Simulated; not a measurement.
# The cost of calculations on C4H8N2

C4H8N2 (SMILES CC1CC=NN1) has 14 atoms, and is taken here as neutral and with spin multiplicity 1. A run at the CCSD(T)/def2-SVP level (124 basis functions) took 25 s, on 2 threads of an Intel Xeon at 2.7 GHz. Every run below took under a minute.

Neighbour distances include: N–N 1.38 Å, C–N 1.28 to 1.48 Å, C–C 1.51 to 1.55 Å, N–H 1.02 Å. Single points, run with an electronic-structure code. Each run used 2 threads of an Intel Xeon at 2.7 GHz.

| Method | Basis | Energy (hartree) | Correlation energy (hartree) | Wall time | Notes |
| --- | --- | --- | --- | --- | --- |
| MP2 | def2-TZVPP (298 functions) | −266.15934 | −1.08053 | 13 s | 6 frozen orbitals |
| CCSD(T) | def2-SVP (124 functions) | −265.75259 | −0.97145 | 25 s | 6 frozen orbitals |

No cost ratio is given, since the runs differ in settings.

Another geometry was used too. Neighbour distances include: N–N 1.35 Å, C–N 1.27 to 1.47 Å, C–C 1.51 to 1.54 Å, N–H 1.01 Å. Single point, run with an electronic-structure code. Settings: def2-SVP (124 functions); no search from other starts. r²SCAN-D4 took 2.7 s on 2 threads of an Intel Xeon at 2.7 GHz. Result: energy −266.34826 hartree.

The CCSD(T)/def2-SVP run was launched with `dft run input.yaml --threads 2 --pin off --max-ram 4350MiB --events-out events.jsonl --progress --plain --runs-dir runs`.

Times are wall-clock times, each measured once on a host shared with other jobs, which makes it rough. The times of the program are those of a development build of December 2026. Unless noted, its times include a search for a lower state from other starts. The results hold for the settings shown, and need not be converged.
